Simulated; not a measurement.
What PBE and CCSD(T) cost for C2H7BrN2Si

C2H7BrN2Si (SMILES C=C[Si](N)(N)Br) has 13 atoms, and is taken here as neutral and with spin multiplicity 1. A run at the CCSD(T)/def2-TZVPP level (312 basis functions) needed 20 s, on one NVIDIA H100 GPU and 2 threads of an AMD EPYC 7R13 (Zen 3). Every run below took under a minute.

Neighbour distances include: Si–Br 2.25 Å, Si–N 1.70 Å, Si–C 1.86 Å, C–C 1.33 Å. Single points, computed with an electronic-structure code. Each one ran with one NVIDIA H100 GPU and 2 threads of an AMD EPYC 7R13 (Zen 3).

Method     Basis                       Energy (hartree)  Correlation energy (hartree)  HOMO–LUMO gap (eV)  Dipole (D)  Wall time  Notes
PBE-D4     def2-TZVPP (312 functions)  −3053.00944       –                             4.65                2.22        8.0 s      also forces
r²SCAN-D4  def2-TZVPP (312 functions)  −3053.63304       –                             5.16                2.26        7.5 s      also forces
PBE0-D4    def2-TZVPP (312 functions)  −3053.14491       –                             7.02                –           6.0 s
ωB97M-V    def2-TZVPP (312 functions)  −3053.53867       –                             11.42               2.21        12 s       also forces
ωB97X-V    def2-TZVPP (312 functions)  −3053.43997       –                             11.67               –           8.0 s
B2PLYP     def2-TZVPP (312 functions)  −3053.11796       –                             –                   –           7.0 s      18 frozen orbitals
MP2        def2-QZVPP (597 functions)  −3051.85840       −1.52313                      –                   –           11 s       18 frozen orbitals
CCSD(T)    def2-TZVPP (312 functions)  −3051.49936       −1.23173                      –                   –           20 s       18 frozen orbitals

No ratio to PBE-D4/def2-TZVPP is drawn for the higher levels, because of different settings or a GPU on a shared host.

The CCSD(T)/def2-TZVPP run was launched with:
    dft run in.yaml --threads 2 --pin off --events-out ev --progress --plain --max-ram 32768MiB --backend cuda --devices 0, --max-vram 18GiB

Each time is the wall time of a single run on a shared host, where other jobs can slow it. Other jobs may have used the GPU too. The program was a development build of December 2026, and later builds may differ in speed. Unless noted, its times include a search for a lower state from other starts. Results belong to these settings; their convergence is not shown here.
